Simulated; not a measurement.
What PBE and PBE0 cost for C12H18Si2

C12H18Si2 has 32 atoms, and is taken here with a charge of −1 and with spin multiplicity 2. A run at the PBE0-D4/def2-SVP level (294 basis functions) took 24 s, on 4 threads of an Arm Neoverse V1.

Neighbour distances: Si–C 1.88 to 1.91 Å, C–C 1.37 to 1.47 Å, C–H 1.10 to 1.11 Å. Single points, computed with an electronic-structure code. Settings: def2-SVP (294 functions); unrestricted; no search from other starts. Hardware for each run: 4 threads of an Arm Neoverse V1.

Method   Energy (hartree)  Wall time  Notes
PBE-D4   −1045.70744       13 s       started from an earlier run
PBE0-D4  −1045.82900       24 s

No ratio is drawn from the two times, since the runs differ in settings. The highest filled level lies above zero in at least one run, where the extra charge is then held only by the finite basis.

The PBE0-D4 run was launched with:
    dft run in.yaml --threads 4 --pin off --events-out ev --progress --plain --max-ram 6963MiB

Each time is the wall time of a single run on a shared host, where other jobs can slow it. The program was a development build of December 2026, and later builds may differ in speed. Results belong to these settings; their convergence is not shown here.
